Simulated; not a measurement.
# CHFNaSe at 3 levels of theory: results, times and hardware

CHFNaSe has 5 atoms, and is taken here as neutral and with spin multiplicity 2. A run at the CCSD(T)/def2-SVP level (80 basis functions) took 36 s, on 1 thread of an Arm Neoverse V2.

Neighbour distances include: C–Se 1.73 Å, Na–F 1.99 Å, Na–C 2.54 Å, Na–H 2.21 Å. Single points, computed with an electronic-structure code. Settings: unrestricted. Each run used 1 thread of an Arm Neoverse V2.
- PBE0 (def2-TZVPD, 178 functions; also forces): 23 s; energy −2701.88167 hartree, dipole 6.18 D
- MP2 (def2-TZVPP, 156 functions; 12 frozen orbitals): 34 s; energy −2700.42343 hartree, correlation energy −0.82691 hartree
- CCSD(T) (def2-SVP, 80 functions; 12 frozen orbitals): 36 s; energy −2699.65225 hartree, correlation energy −0.58439 hartree

No ratio to PBE0/def2-TZVPD is drawn for MP2/def2-TZVPP or CCSD(T)/def2-SVP, since the runs differ in settings. ⟨S²⟩ of the unrestricted determinant reaches 1.20, against 0.75 for a pure spin state. The T1 diagnostic reaches 0.048, so coupled cluster is less dependable here than usual.

The CCSD(T)/def2-SVP run was launched with `dft run input.yaml --threads 1 --pin off --max-ram 2610MiB --events-out events.jsonl --progress --plain --runs-dir runs`.

Each time is the wall time of a single run on a shared host, where other jobs can slow it. The times of the program are those of a development build of December 2026. Unless noted, its times include a search for a lower state from other starts. Results belong to these settings; their convergence is not shown here.
